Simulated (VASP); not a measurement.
# PdTlN: results and run times by method

The system is a crystal of composition PdTlN. A run at the r²SCAN level (6 atoms, 8×6×6 k mesh) took 18 min in VASP, with 1 MPI rank on an AMD EPYC (Zen 5).

Cell: 6 atoms, space group Pmn2_1, edges of 3.759, 6.189 and 5.041 Å, angles of 90°, 19.55 Å³ per atom. Single points with forces and stress, computed with VASP 6.6.1. Settings: an 8×6×6 k mesh; no spin polarisation. Each one ran with 1 MPI rank on an AMD EPYC (Zen 5).
- PBE (plane waves to 600 eV with PAW (N, Pd, Tl_d); also fields on a grid): 4.1 min; no gap, pressure −0.1 GPa, largest force 0.012 eV/Å
- r²SCAN (plane waves to 660 eV with PAW (N, Pd, Tl_d)): 18 min; no gap, pressure −2.1 GPa, largest force 0.137 eV/Å

No ratio is drawn from the two times, since the runs differ in settings. The time of r²SCAN includes a first step with PBE, which took 4.7 min.

Each step of the r²SCAN run was launched with `mpirun -np 1 vasp_std > vasp.out`.

Times are wall-clock times, each measured once on a shared host, where other jobs can slow it. The results hold for the settings shown, and need not be converged.
